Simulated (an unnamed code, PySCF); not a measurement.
# Timings for C3H10BN: PBE, CCSD(T) and more

C3H10BN (SMILES CCBNC) has 15 atoms, and is taken here as neutral and with spin multiplicity 1. A run at the CCSD(T)/def2-TZVPP level (295 basis functions) finished in 14 min in the unnamed code, on 4 threads of an Arm Neoverse V1.

Neighbour distances include: C–N 1.44 Å, C–C 1.52 Å, B–N 1.39 Å, B–C 1.57 Å. Single points, run with the unnamed code. Each one ran with 4 threads of an Arm Neoverse V1.

| Method | Basis | Energy (hartree) | Correlation energy (hartree) | HOMO–LUMO gap (eV) | Dipole (D) | Wall time | Notes |
| --- | --- | --- | --- | --- | --- | --- | --- |
| PBE-D4 | def2-TZVPP (295 functions) | −199.77752 | – | 6.12 | 1.53 | 3.1 s | also forces |
| r²SCAN-D4 | def2-TZVPP (295 functions) | −199.93084 | – | 6.72 | 1.48 | 5.5 s | also forces |
| B3LYP-D4 | def2-TZVPP (295 functions) | −200.08931 | – | 7.92 | 1.47 | 5.5 s | also forces |
| PBE0-D4 | def2-TZVPP (295 functions) | −199.81317 | – | 8.38 | – | 3.1 s |  |
| ωB97X-V | def2-TZVPP (295 functions) | −200.00051 | – | 12.79 | – | 9.0 s |  |
| B2PLYP | def2-TZVPP (295 functions) | −199.86753 | – | – | – | 6.5 s | 5 frozen orbitals |
| MP2 | def2-QZVPP (585 functions) | −199.58860 | −0.90179 | – | – | 32 s | 5 frozen orbitals |
| CCSD(T) | def2-TZVPP (295 functions) | −199.61366 | −0.93658 | – | – | 14 min | 5 frozen orbitals |

With matching settings and hardware, r²SCAN-D4/def2-TZVPP took about 1.8 times as long as PBE-D4/def2-TZVPP, and B3LYP-D4/def2-TZVPP about 1.8 times. No ratio to PBE-D4/def2-TZVPP is drawn for the other higher levels, since the runs differ in settings.

Another geometry was used too. Neighbour distances include: C–N 1.44 Å, C–C 1.53 Å, B–N 1.39 Å, B–C 1.58 Å. NMR calculations, computed with PySCF 2.14.0 (with in-house routines). Settings: pcSseg-1 (135 functions); density fitting. Each one ran with 1 thread of an Arm Neoverse V1.

| Method | Mean C shielding (ppm) | Mean H shielding (ppm) | HOMO–LUMO gap (eV) |
| --- | --- | --- | --- |
| PBE | 157.1 | 29.00 | 6.06 |
| PBE0 | 162.6 | 29.13 | 8.33 |

The CCSD(T)/def2-TZVPP run was launched with `dft run in.yaml --threads 4 --pin off --events-out ev --progress --plain --max-ram 10444MiB`.

Times are wall-clock times, each measured once on a shared host, where other jobs can slow it. The times of the unnamed code are those of a development build of December 2026. Unless noted, its times include a search for a lower state from other starts. The results hold for the settings shown, and need not be converged.
